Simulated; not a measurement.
# GeSi2H5Cl at 2 levels of theory: results, times and hardware

GeSi2H5Cl (SMILES [SiH3][GeH2][Si]Cl) has 9 atoms, and is taken here as neutral and with spin multiplicity 1. A run at the r²SCAN-D4/def2-SVP level (111 basis functions) took 2.6 s, on 2 threads of an Arm Neoverse V2. Every run below took under ten seconds.

Neighbour distances: Ge–Si 2.37 to 2.39 Å, Si–Cl 2.07 Å, Ge–H 1.53 Å, Si–H 1.46 to 1.47 Å. Single points, computed with an electronic-structure code. Each one ran with 2 threads of an Arm Neoverse V2.

| Method | Basis | Energy (hartree) | HOMO–LUMO gap (eV) | Wall time | Notes |
| --- | --- | --- | --- | --- | --- |
| r²SCAN-D4 | def2-SVP (111 functions) | −3118.50884 | 1.91 | 2.6 s | no search from other starts |
| HF | STO-3G (50 functions) | −3080.49666 | – | 0.28 s |  |

No cost ratio is given, since the runs differ in settings.

The r²SCAN-D4/def2-SVP run was launched with `dft run input.yaml --threads 2 --pin off --max-ram 4350MiB --events-out events.jsonl --progress --plain --runs-dir runs`.

Times are wall-clock times, each measured once on a host shared with other jobs, which makes it rough. The program was a development build of December 2026, and later builds may differ in speed. Unless noted, its times include a search for a lower state from other starts. Results belong to these settings; their convergence is not shown here.
